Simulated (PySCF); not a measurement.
# C6H4F3N3O3 at 3 levels of theory: results, times and hardware

C6H4F3N3O3 (SMILES O=C(Nc1c[nH]c(=O)[nH]c1=O)C(F)(F)F) has 19 atoms, and is taken here as neutral and with spin multiplicity 1. An NMR calculation at the B3LYP/pcSseg-1 level (275 basis functions) finished in 54 s in PySCF, on 1 thread of an AMD EPYC 9R14 (Zen 4). Every run below took under five minutes.

Neighbour distances include: C–F 1.33 to 1.34 Å, C–O 1.20 to 1.21 Å, C–N 1.34 to 1.40 Å, C–C 1.35 to 1.56 Å. NMR calculations, run with PySCF 2.14.0 (with in-house routines). Settings: pcSseg-1 (275 functions); density fitting. Hardware for each run: 1 thread of an AMD EPYC 9R14 (Zen 4).

| Method | Mean C shielding (ppm) | Mean H shielding (ppm) | HOMO–LUMO gap (eV) | Wall time |
| --- | --- | --- | --- | --- |
| PBE | 43.7 | 24.08 | 3.37 | 75 s |
| B3LYP | 39.8 | 24.23 | 4.91 | 54 s |
| PBE0 | 45.9 | 24.03 | 5.31 | 54 s |

With matching settings and hardware, PBE0 took about 0.72 times as long as PBE. A ratio under one can come from fewer iterations or a quieter host.

Each time is the wall time of a single run on a shared host, where other jobs can slow it. The results hold for the settings shown, and need not be converged.
